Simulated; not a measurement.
# What HF and r²SCAN cost for CH3FSZn

CH3FSZn has 7 atoms, and is taken here as neutral and with spin multiplicity 1. A run at the r²SCAN-D4/def2-SVP level (92 basis functions) needed 3.9 s, on 2 threads of an AMD EPYC (Zen 3). Every run below took under ten seconds.

Neighbour distances include: Zn–S 2.61 Å, C–S 1.83 Å, C–F 1.37 Å, S–H 1.37 Å. Single points, run with an electronic-structure code. Each one ran with 2 threads of an AMD EPYC (Zen 3).

| Method | Basis | Energy (hartree) | Wall time | Notes |
| --- | --- | --- | --- | --- |
| r²SCAN-D4 | def2-SVP (92 functions) | −2316.69691 | 3.9 s | no search from other starts |
| HF | STO-3G (40 functions) | −2287.50760 | 4.2 s |  |

No ratio is drawn from the two times, since the runs differ in settings.

The r²SCAN-D4/def2-SVP run was launched with `dft run input.yaml --threads 2 --pin off --max-ram 4350MiB --events-out events.jsonl --progress --plain --runs-dir runs`.

Each time is the wall time of a single run on a host shared with other jobs, which makes it rough. The program was a development build of December 2026, and later builds may differ in speed. Unless noted, its times include a search for a lower state from other starts. The results hold for the settings shown, and need not be converged.
